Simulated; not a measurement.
Ti23O47Cl at 2 levels of theory: results, times and hardware

The system is a supercell of composition Ti23O47Cl with a charge of −2 per cell. A run at the r²SCAN level (71 atoms, 1×1×1 shifted k mesh) needed 6.1 s, on one NVIDIA GB200 GPU and 8 threads of an Arm Neoverse V2.

Cell: 71 atoms, edges of 9.183, 9.183 and 8.817 Å, angles of 90°, 10.47 Å³ per atom. Single point with forces, populations and analysis of states, computed with an electronic-structure code. Settings: plane waves to 500 eV with PAW; a 1×1×1 shifted k mesh; spin-polarised; symmetry off. r²SCAN took 6.1 s on one NVIDIA GB200 GPU and 8 threads of an Arm Neoverse V2. Result: gap 0.14 eV, largest force 0.127 eV/Å, net moment 1.00 μB.

Starting cell: 71 atoms, edges of 9.183, 9.183 and 8.817 Å, angles of 90°, 10.47 Å³ per atom. Its atoms' positions may differ from those above. Relaxation of the atoms, computed with an electronic-structure code. Further output: populations. Settings: plane waves to 420 eV with PAW; a 1×1×1 shifted k mesh; spin-polarised; symmetry off. PBEsol took 13 s on one NVIDIA GB200 GPU and 8 threads of an Arm Neoverse V2. Result: gap 0.09 eV, net moment 0.98 μB.

The r²SCAN run was launched with:
    dft run in.yaml --threads 8 --pin off --max-ram 118750MiB --runs-dir r --events-out ev --progress --plain --backend cuda --devices 0, --max-vram 170GiB

Times are wall-clock times, each measured once on a shared host, where other jobs can slow it. Other jobs may have used the GPU too. The times of the program are those of a development build of December 2026. With spin, its times can include a search for a lower state. Gaps lie between the cell's highest filled and lowest empty level on the k mesh. The 1×1×1 mesh is coarse, and a denser one would cost more. Some runs may not have reached the lowest state. The results hold for the settings shown, and need not be converged.
